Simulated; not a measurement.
# SrAgO2: results and run times by method

The system is a crystal of composition SrAgO2. A run at the HSE06 level (8 atoms, 4×4×4 k mesh) took 2.4 min, on 4 threads of an Arm Neoverse V1. Every run below took under five minutes.

Cell: 8 atoms, space group C2/m, edges of 5.974, 5.974 and 3.587 Å, angles of 90.5°, 90.5° and 105.6°, 15.41 Å³ per atom. Single points with forces, stress and bands on a path, computed with an electronic-structure code. Settings: no spin polarisation. Each run used 4 threads of an Arm Neoverse V1.

| Method | Basis | k mesh | Gap (eV) | Pressure (GPa) | Largest force (eV/Å) | Wall time | Notes |
| --- | --- | --- | --- | --- | --- | --- | --- |
| PBE | PAW, 420 eV | 4×4×8 | 0.80 | 3.1 | 0.158 | 7.5 s |  |
| r²SCAN | PAW, 500 eV | 4×4×8 | 0.92 | 0.0 | 0.003 | 17 s | also fields on a grid |
| HSE06 | PAW, 420 eV | 4×4×4 | 1.64 | −0.4 | 0.401 | 2.4 min | also fields on a grid |
| PBE0 | PAW, 420 eV | 4×4×4 | 2.31 | −0.5 | 0.443 | 2.2 min | also fields on a grid |

No ratio to PBE is drawn for r²SCAN, HSE06 or PBE0, since the runs differ in settings.

Starting cell: 8 atoms, space group C2/m, edges of 5.982, 5.982 and 3.589 Å, angles of 90.4°, 90.4° and 105.6°, 15.46 Å³ per atom. Relaxations of cell and atoms, run with an electronic-structure code. Settings: a 6×6×8 k mesh; no spin polarisation.

| Method | Basis | Relaxed volume (Å³/atom) | Gap (eV) | Wall time | Hardware |
| --- | --- | --- | --- | --- | --- |
| PBE | PAW, 420 eV | 15.90 | 0.70 | 4.4 min | 1 thread, Arm Neoverse V2 |
| r²SCAN | PAW, 500 eV | 15.41 | 0.84 | 2.4 min | 4 threads, Arm Neoverse N1 |

No ratio is drawn from the two times, since the runs differ in hardware and settings.

The HSE06 run was launched with `dft run input.yaml --threads 4 --pin off --max-ram 5529MiB --backend cpu --events-out ev --progress --plain --runs-dir out`.

Times are wall-clock times, each measured once on a host shared with other jobs, which makes it rough. The program was a development build of December 2026, and later builds may differ in speed. Gaps are read on the k mesh, which can miss the band edges. Results belong to these settings; their convergence is not shown here.
